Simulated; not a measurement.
# Timings for Zr32CoO64: PBE and r²SCAN

The system is a supercell of composition Zr32CoO64 with a charge of +2 per cell. A run at the r²SCAN level (97 atoms, 1×1×1 k mesh) finished in 3.0 min, on 8 threads of an Arm Neoverse N1. Every run below took under five minutes.

Cell: 97 atoms, edges of 10.241, 10.241 and 10.568 Å, angles of 90°, 11.43 Å³ per atom. Single points with forces, computed with an electronic-structure code. Settings: a 1×1×1 k mesh; spin-polarised; total moment held. Hardware for each run: 8 threads of an Arm Neoverse N1.

| Method | Basis | Gap (eV) | Largest force (eV/Å) | Net moment (μB) | Wall time | Notes |
| --- | --- | --- | --- | --- | --- | --- |
| PBE | PAW (an earlier set), 420 eV | 1.17 | 0.032 | 1.00 | 22 s | started from an earlier run |
| r²SCAN | PAW (an earlier set), 500 eV | 1.68 | – | 1.00 | 3.0 min |  |

No ratio is drawn from the two times, since the runs differ in settings.

The r²SCAN run was launched with `dft run input.yaml --threads 8 --pin off --max-ram 19783MiB --backend cpu --events-out ev --progress --plain --runs-dir out`.

Each time is the wall time of a single run on a host shared with other jobs, which makes it rough. The times of the program are those of a development build of December 2026. With spin, its times can include a search for a lower state. Gaps lie between the cell's highest filled and lowest empty level on the k mesh. Some runs may not have reached the lowest state. Results belong to these settings; their convergence is not shown here.
